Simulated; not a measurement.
Sn2S at 11 levels of theory: results, times and hardware

Sn2S has 3 atoms, and is taken here as neutral and with spin multiplicity 3, which need not be its ground state. A run at the CCSD(T)/def2-TZVPP level (142 basis functions) finished in 38 s, on 4 threads of an Arm Neoverse V2, building on an earlier run. Every run below took under a minute.

Neighbour distances: Sn–Sn 2.90 Å, Sn–S 2.49 Å. Single points, run with an electronic-structure code. Settings: unrestricted; no search from other starts. Hardware for each run: 4 threads of an Arm Neoverse V2.

Method        Basis                       Energy (hartree)  Correlation energy (hartree)  Wall time  Notes
PBE-D4        def2-TZVP (137 functions)   −826.70754        –                             1.8 s      core potential; started from an earlier run
revPBE-D4     def2-TZVP (137 functions)   −826.90579        –                             1.8 s      core potential; started from an earlier run
r²SCAN-D4     def2-TZVP (137 functions)   −827.00423        –                             5.5 s      core potential; started from an earlier run
HF            STO-3G (63 functions)       −12319.74141      –                             1.6 s
CAM-B3LYP-D4  def2-TZVP (137 functions)   −826.83321        –                             4.7 s      core potential; started from an earlier run
LC-ωPBE       def2-TZVP (137 functions)   −826.77572        –                             7.0 s      core potential; started from an earlier run
PBE0-D4       def2-TZVP (137 functions)   −826.74403        –                             2.9 s      core potential; started from an earlier run
B2PLYP        def2-TZVP (137 functions)   −826.32242        –                             5.5 s      13 frozen orbitals; core potential; started from an earlier run
MP2           def2-TZVP (137 functions)   −825.06330        −0.75815                      3.2 s      13 frozen orbitals; core potential; started from an earlier run
RPA@PBE       def2-TZVP (137 functions)   −825.34500        −1.08794                      4.0 s      13 frozen orbitals; core potential; started from an earlier run
CCSD(T)       def2-TZVPP (142 functions)  −825.09396        −0.78877                      38 s       13 frozen orbitals; core potential; started from an earlier run

No ratio to PBE-D4/def2-TZVP is drawn for the higher levels, because of different settings or a start from an earlier run.

The CCSD(T)/def2-TZVPP run was launched with:
    dft run in.yaml --threads 4 --pin off --events-out ev --progress --plain --max-ram 3916MiB

Times are wall-clock times, each measured once on a shared host, where other jobs can slow it. The times of the program are those of a development build of December 2026. The results hold for the settings shown, and need not be converged.
